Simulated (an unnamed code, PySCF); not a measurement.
# The cost of calculations on C6H9BO

C6H9BO (SMILES CB(C)c1ccco1) has 17 atoms, and is taken here as neutral and with spin multiplicity 1. A run at the CCSD(T)/def2-SVP level (157 basis functions) took 48 s in the unnamed code, on 4 threads of an Arm Neoverse V1.

Neighbour distances: C–O 1.35 to 1.39 Å, C–C 1.38 to 1.42 Å, B–C 1.54 to 1.58 Å, C–H 1.10 to 1.12 Å. Single points, computed with the unnamed code. Each run used 4 threads of an Arm Neoverse V1.
- MP2 (def2-TZVPP, 374 functions; 8 frozen orbitals): 12 s; energy −333.42773 hartree, correlation energy −1.31677 hartree
- CCSD(T) (def2-SVP, 157 functions; 8 frozen orbitals): 48 s; energy −332.92287 hartree, correlation energy −1.18012 hartree

No cost ratio is given, since the runs differ in settings.

Another geometry was used too. Neighbour distances: C–O 1.33 to 1.37 Å, C–C 1.37 to 1.41 Å, B–C 1.54 to 1.58 Å, C–H 1.07 to 1.09 Å. TDDFT calculation with polarisability and fields on a grid, computed with PySCF 2.14.0 (with in-house routines). Settings: def2-SVPD (235 functions); density fitting; PBE0 (6 singlets and 2 triplets). Result: lowest singlet excitation 5.04 eV, HOMO–LUMO gap 5.58 eV.

Another geometry was used too. Neighbour distances: C–O 1.33 to 1.36 Å, C–C 1.37 to 1.41 Å, B–C 1.54 to 1.58 Å, C–H 1.07 to 1.09 Å. Single point, run with the unnamed code. Settings: def2-SVP (157 functions); no search from other starts. r²SCAN-D4 took 2.0 s on 4 threads of an Arm Neoverse V1. Result: energy −333.68911 hartree.

The CCSD(T)/def2-SVP run was launched with `dft run input.yaml --threads 4 --pin off --max-ram 7830MiB --events-out events.jsonl --progress --plain --runs-dir runs`.

Times are wall-clock times, each measured once on a shared host, where other jobs can slow it. The times of the unnamed code are those of a development build of December 2026. Unless noted, its times include a search for a lower state from other starts. The results hold for the settings shown, and need not be converged.
